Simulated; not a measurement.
# How long does PBE0 take for C6H8Cl2N4V?

C6H8Cl2N4V has 21 atoms, and is taken here with a charge of +1 and with spin multiplicity 3, which need not be its ground state. A run at the PBE0-D4/def2-TZVP level (477 basis functions) finished in 58 s, on 8 threads of an Intel Xeon 6975P-C (Granite Rapids). Every run below took under a minute.

Neighbour distances include: V–Cl 2.39 Å, V–C 2.07 Å, C–N 1.36 to 1.38 Å, C–C 1.37 Å. Single points, computed with an electronic-structure code. Settings: def2-TZVP (477 functions); unrestricted; no search from other starts. Hardware for each run: 8 threads of an Intel Xeon 6975P-C (Granite Rapids).

| Method | Energy (hartree) | Wall time | Notes |
| --- | --- | --- | --- |
| PBE-D4 | −2315.87895 | 16 s | started from an earlier run |
| r²SCAN-D4 | −2316.66576 | 30 s | started from an earlier run |
| PBE0-D4 | −2315.97221 | 58 s |  |

No ratio to PBE-D4 is drawn for r²SCAN-D4 or PBE0-D4, because of different settings or a start from an earlier run.

The PBE0-D4 run was launched with `dft run in.yaml --threads 8 --pin off --events-out ev --progress --plain --max-ram 19148MiB`.

Each time is the wall time of a single run on a host shared with other jobs, which makes it rough. The times of the program are those of a development build of December 2026. Results belong to these settings; their convergence is not shown here.
